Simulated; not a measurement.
# Timings for CHClF3Si: HF and r²SCAN

CHClF3Si (SMILES FC1[Cl+][Si]1(F)F) has 7 atoms, and is taken here with a charge of +1 and with spin multiplicity 1. A run at the r²SCAN-D4/def2-SVP level (97 basis functions) needed 2.0 s, on 1 thread of an Intel Xeon 6975P-C (Granite Rapids). Every run below took under ten seconds.

Neighbour distances include: Si–Cl 2.18 Å, C–Cl 1.94 Å, Si–F 1.56 Å, Si–C 1.88 Å. Single points, computed with an electronic-structure code. Each one ran with 1 thread of an Intel Xeon 6975P-C (Granite Rapids).

| Method | Basis | Energy (hartree) | HOMO–LUMO gap (eV) | Wall time | Notes |
| --- | --- | --- | --- | --- | --- |
| r²SCAN-D4 | def2-SVP (97 functions) | −1086.99275 | 5.93 | 2.0 s | no search from other starts |
| HF | STO-3G (39 functions) | −1072.07598 | – | 0.26 s |  |

No ratio is drawn from the two times, since the runs differ in settings.

The r²SCAN-D4/def2-SVP run was launched with `dft run input.yaml --threads 1 --pin off --max-ram 2610MiB --events-out events.jsonl --progress --plain --runs-dir runs`.

Each time is the wall time of a single run on a shared host, where other jobs can slow it. The times of the program are those of a development build of December 2026. Unless noted, its times include a search for a lower state from other starts. Results belong to these settings; their convergence is not shown here.
